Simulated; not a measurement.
The cost of calculations on C2H2BNSe

C2H2BNSe has 7 atoms, and is taken here as neutral and with spin multiplicity 1. A run at the CCSD(T)/def2-TZVPP level (200 basis functions) took 2.4 min, on 2 threads of an Arm Neoverse V2. Every run below took under five minutes.

Neighbour distances include: C–Se 1.94 to 2.37 Å, B–Se 2.01 Å, C–N 1.24 Å, B–N 1.44 Å. Single points, computed with an electronic-structure code. Each one ran with 2 threads of an Arm Neoverse V2.

Method      Basis                       Energy (hartree)  Correlation energy (hartree)  HOMO–LUMO gap (eV)  Dipole (D)  Wall time  Notes
BLYP-D4     def2-TZVPP (200 functions)  −2558.56824       –                             2.08                –           3.3 s
revPBE-D4   def2-TZVPP (200 functions)  −2558.35181       –                             2.14                –           3.1 s
B97M-V      def2-TZVPP (200 functions)  −2558.13384       –                             2.60                –           13 s
r²SCAN-D4   def2-TZVPP (200 functions)  −2558.46505       –                             2.45                1.93        7.5 s      also forces
HSE06-D4    def2-TZVPP (200 functions)  −2558.08927       –                             3.32                –           4.7 s
PBE0-D4     def2-TZVPP (200 functions)  −2558.09482       –                             4.10                –           4.2 s
r²SCAN0-D4  def2-TZVPP (200 functions)  −2558.43319       –                             4.32                –           8.0 s
B2PLYP      def2-TZVPP (200 functions)  −2558.05313       –                             –                   –           8.5 s      13 frozen orbitals
MP2         def2-QZVPP (377 functions)  −2557.12255       −1.21027                      –                   –           30 s       13 frozen orbitals
RPA@PBE     def2-TZVPP (200 functions)  −2557.14029       −1.34336                      –                   –           7.0 s      13 frozen orbitals
CCSD(T)     def2-TZVPP (200 functions)  −2556.78241       −0.92415                      –                   –           2.4 min    13 frozen orbitals

With matching settings and hardware, B2PLYP/def2-TZVPP took about 2.6 times as long as BLYP-D4/def2-TZVPP, RPA@PBE/def2-TZVPP about 2.2 times and CCSD(T)/def2-TZVPP about 45 times. No ratio to BLYP-D4/def2-TZVPP is drawn for r²SCAN-D4/def2-TZVPP or MP2/def2-QZVPP, since the runs differ in settings.

The CCSD(T)/def2-TZVPP run was launched with:
    dft run in.yaml --threads 2 --pin off --events-out ev --progress --plain --max-ram 4352MiB

Times are wall-clock times, each measured once on a shared host, where other jobs can slow it. The program was a development build of December 2026, and later builds may differ in speed. Unless noted, its times include a search for a lower state from other starts. Results belong to these settings; their convergence is not shown here.
